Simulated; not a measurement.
# The cost of calculations on C4H8AlF

C4H8AlF has 14 atoms, and is taken here as neutral and with spin multiplicity 1. A run at the CCSD(T)/def2-SVP level (128 basis functions) needed 48 s, on 2 threads of an AMD EPYC (Zen 3).

Neighbour distances: Al–F 1.69 Å, Al–C 1.95 to 2.23 Å, C–C 1.38 to 1.47 Å, C–H 1.10 to 1.11 Å. Single points, run with an electronic-structure code. Hardware for each run: 2 threads of an AMD EPYC (Zen 3).
- MP2 (def2-TZVPP, 309 functions; 10 frozen orbitals): 24 s; energy −498.67302 hartree, correlation energy −1.01411 hartree
- CCSD(T) (def2-SVP, 128 functions; 10 frozen orbitals): 48 s; energy −498.16664 hartree, correlation energy −0.89215 hartree

No ratio is drawn from the two times, since the runs differ in settings.

The CCSD(T)/def2-SVP run was launched with `dft run input.yaml --threads 2 --pin off --max-ram 5220MiB --events-out events.jsonl --progress --plain --runs-dir runs`.

Times are wall-clock times, each measured once on a shared host, where other jobs can slow it. The program was a development build of December 2026, and later builds may differ in speed. Unless noted, its times include a search for a lower state from other starts. The results hold for the settings shown, and need not be converged.
